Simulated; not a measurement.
# What PBE and CCSD(T) cost for Si2H7O

Si2H7O has 10 atoms, and is taken here with a charge of +1 and with spin multiplicity 1. A run at the CCSD(T)/def2-TZVPP level (213 basis functions) finished in 59 s, on 2 threads of an Arm Neoverse V1. Every run below took under a minute.

Neighbour distances: Si–Si 2.35 Å, Si–O 1.86 Å, Si–H 1.48 Å, O–H 0.97 Å. Single points, run with an electronic-structure code. Settings: def2-TZVPP (213 functions). Hardware for each run: 2 threads of an Arm Neoverse V1.

| Method | Energy (hartree) | Correlation energy (hartree) | HOMO–LUMO gap (eV) | Wall time | Notes |
| --- | --- | --- | --- | --- | --- |
| PBE-D4 | −657.81475 | – | – | 2.4 s |  |
| r²SCAN-D4 | −658.10993 | – | – | 4.4 s |  |
| B3LYP-D4 | −658.26390 | – | – | 2.6 s |  |
| PBE0-D4 | −657.87896 | – | 7.04 | 3.0 s |  |
| ωB97M-V | −658.11738 | – | – | 10 s |  |
| CCSD(T) | −657.18028 | −0.55711 | – | 59 s | 11 frozen orbitals |

With matching settings and hardware, r²SCAN-D4 took about 1.8 times as long as PBE-D4, ωB97M-V about 4.2 times and CCSD(T) about 25 times.

The CCSD(T) run was launched with `dft run in.yaml --threads 2 --pin off --events-out ev --progress --plain --max-ram 4352MiB`.

Times are wall-clock times, each measured once on a host shared with other jobs, which makes it rough. The program was a development build of December 2026, and later builds may differ in speed. Unless noted, its times include a search for a lower state from other starts. The results hold for the settings shown, and need not be converged.
